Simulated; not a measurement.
The cost of calculations on C7H14O2

C7H14O2 (SMILES COCC1CCCCO1) has 23 atoms, and is taken here as neutral and with spin multiplicity 1. A run at the r²SCAN-D4/def2-SVP level (196 basis functions) needed 3.9 s, on 4 threads of an Arm Neoverse V1. Every run below took under ten seconds.

Neighbour distances: C–O 1.41 to 1.42 Å, C–C 1.53 to 1.55 Å, C–H 1.09 to 1.10 Å. Single points, computed with an electronic-structure code. Each run used 4 threads of an Arm Neoverse V1.

Method     Basis                     Energy (hartree)  Wall time  Notes
r²SCAN-D4  def2-SVP (196 functions)  −425.03595        3.9 s      no search from other starts
HF         STO-3G (59 functions)     −417.71764        0.36 s

No ratio is drawn from the two times, since the runs differ in settings.

The r²SCAN-D4/def2-SVP run was launched with:
    dft run input.yaml --threads 4 --pin off --max-ram 8700MiB --events-out events.jsonl --progress --plain --runs-dir runs

Times are wall-clock times, each measured once on a host shared with other jobs, which makes it rough. The times of the program are those of a development build of December 2026. Unless noted, its times include a search for a lower state from other starts. The results hold for the settings shown, and need not be converged.
